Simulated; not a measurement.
# Timings for NHTeO: HF and r²SCAN

NHTeO (SMILES [nH]1o[te]1) has 4 atoms, and is taken here as neutral and with spin multiplicity 1. A run at the r²SCAN-D4/def2-SVP level (59 basis functions) took 2.2 s, on 1 thread of an Intel Xeon at 2.5 GHz (Skylake/Cascade Lake).

Neighbour distances: Te–O 1.99 Å, N–Te 2.04 Å, N–O 1.41 Å, N–H 1.03 Å. Single points, computed with an electronic-structure code. Each run used 1 thread of an Intel Xeon at 2.5 GHz (Skylake/Cascade Lake).
- r²SCAN-D4 (def2-SVP, 59 functions; no search from other starts; core potential): 2.2 s; energy −398.39444 hartree
- HF (STO-3G, 38 functions): 0.84 s; energy −6675.18658 hartree

No ratio is drawn from the two times, since the runs differ in settings.

The r²SCAN-D4/def2-SVP run was launched with `dft run input.yaml --threads 1 --pin off --max-ram 2610MiB --events-out events.jsonl --progress --plain --runs-dir runs`.

Each time is the wall time of a single run on a shared host, where other jobs can slow it. The times of the program are those of a development build of December 2026. Unless noted, its times include a search for a lower state from other starts. The results hold for the settings shown, and need not be converged.
